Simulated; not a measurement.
# Timings for C8H18Al: PBE, CCSD(T) and more

C8H18Al has 27 atoms, and is taken here as neutral and with spin multiplicity 2. A run at the CCSD(T)/def2-TZVP level (380 basis functions) needed 2.1 min, on one NVIDIA H100 GPU and 4 threads of an AMD EPYC 7R13 (Zen 3). Every run below took under five minutes.

Neighbour distances: Al–C 1.99 Å, C–C 1.52 to 1.53 Å, C–H 1.10 to 1.11 Å. Single points, computed with an electronic-structure code. Settings: unrestricted. Each run used one NVIDIA H100 GPU and 4 threads of an AMD EPYC 7R13 (Zen 3).

| Method | Basis | Energy (hartree) | Dipole (D) | Wall time | Notes |
| --- | --- | --- | --- | --- | --- |
| LDA | def2-TZVPP | −554.14575 | 0.66 | 6.3 s | also forces |
| PBE-D4 | def2-TZVPP | −557.63999 | 0.62 | 4.7 s | also forces |
| B97M-V | def2-TZVPP | −558.16353 | 0.45 | 9.2 s | also forces |
| r²SCAN-D4 | def2-TZVPP | −557.98943 | 0.55 | 8.4 s | also forces |
| B3LYP-D4 | def2-TZVPP | −558.28635 | 0.47 | 5.8 s | also forces |
| PBE0-D4 | def2-TZVPP | −557.72271 | 0.56 | 5.7 s | also forces |
| ωB97M-V | def2-TZVPP | −558.00001 | 0.41 | 8.8 s | also forces |
| B2PLYP | def2-TZVPP | −557.77868 | – | 7.0 s |  |
| MP2 | def2-TZVPP | −556.90820 | – | 5.7 s |  |
| CCSD(T) | def2-TZVP (380 functions) | −557.01811 | – | 2.1 min |  |

No ratio to PBE-D4/def2-TZVPP is drawn for the higher levels, because of different settings or searches for a lower state.

Each time is the wall time of a single run on a shared host, where other jobs can slow it. Other jobs may have used the GPU too. The program was a development build of December 2026, and later builds may differ in speed. Unless noted, its times include a search for a lower state from other starts. The results hold for the settings shown, and need not be converged.
